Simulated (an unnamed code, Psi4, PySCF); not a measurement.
GeF3 at 14 levels of theory: results, times and hardware

GeF3 has 4 atoms, and is taken here as neutral and with spin multiplicity 2. A run at the CCSDT(Q)/cc-pVDZ level (69 basis functions) finished in 34 s in the unnamed code, on one NVIDIA H100 GPU and 2 threads of an AMD EPYC 7R13 (Zen 3).

Neighbour distances: Ge–F 1.72 Å. Single points, computed with the unnamed code. Settings: cc-pVDZ (69 functions); unrestricted.

Method    Energy (hartree)  Correlation energy (hartree)  Wall time  Hardware                                            Notes
PBE       −2375.97633       –                             1.5 s      1 thread, AMD EPYC 7R13 (Zen 3)
r²SCAN    −2376.44288       –                             3.3 s      1 thread, AMD EPYC 7R13 (Zen 3)
HF        −2373.73272       –                             1.2 s      1 thread, AMD EPYC 7R13 (Zen 3)
B3LYP     −2376.60988       –                             2.3 s      1 thread, AMD EPYC 7R13 (Zen 3)
PBE0      −2376.02521       –                             2.6 s      1 thread, AMD EPYC 7R13 (Zen 3)
ωB97M-V   −2376.38898       –                             8.5 s      1 thread, AMD EPYC 7R13 (Zen 3)
B2PLYP    −2375.94667       –                             3.0 s      1 thread, AMD EPYC 7R13 (Zen 3)                     17 frozen orbitals
RPA@PBE   −2374.61016       −0.94415                      2.1 s      1 thread, AMD EPYC 7R13 (Zen 3)                     17 frozen orbitals
CCSD(T)   −2374.38795       −0.65524                      3.9 s      1 thread, AMD EPYC 7R13 (Zen 3)                     17 frozen orbitals
CCSDT(Q)  −2374.39046       −0.65772                      34 s       1 × NVIDIA H100 + 2 threads, AMD EPYC 7R13 (Zen 3)  17 frozen orbitals

No ratio to PBE is drawn for the higher levels, because of different hardware or searches for a lower state.

Neighbour distances: Ge–F 1.72 Å. Single points, computed with PySCF 2.14.0. Settings: unrestricted; density fitting. Each run used 4 threads of an AMD EPYC 7R43 (Zen 3).

Method    Basis                       Energy (hartree)  Correlation energy (hartree)  Notes
PBE-QIDH  def2-TZVPP (141 functions)  −2375.83768       –                             12 frozen orbitals
MP2       def2-TZVPP (141 functions)  −2374.88180       −0.97295                      12 frozen orbitals
CCSD(T)   def2-TZVP (141 functions)   −2374.90507       −0.99621                      12 frozen orbitals

Another geometry was used too. Neighbour distances: Ge–F 2.02 Å. Single points, run with Psi4 1.11. Settings: cc-pVDZ (69 functions); unrestricted. Each run used 1 thread of an Intel Xeon at 2.8 GHz (Skylake/Cascade Lake).

Method  Energy (hartree)  Correlation energy (hartree)  Dipole (D)  Notes
ωB97X   −2376.46656       –                             3.77        also forces
B2PLYP  −2375.87690       –                             –           12 frozen orbitals; density fitting for correlation
MP3     −2374.28399       −0.65872                      –           12 frozen orbitals

No ratio to ωB97X is drawn for B2PLYP or MP3, since the runs differ in settings.

The CCSDT(Q)/cc-pVDZ run was launched with:
    dft run in.yaml --threads 2 --pin off --events-out ev --progress --plain --max-ram 24576MiB --backend cuda --devices 0, --max-vram 18GiB

Times are wall-clock times, each measured once on a shared host, where other jobs can slow it. Other jobs may have used the GPU too. The times of the unnamed code are those of a development build of December 2026. Unless noted, its times include a search for a lower state from other starts. Results belong to these settings; their convergence is not shown here.
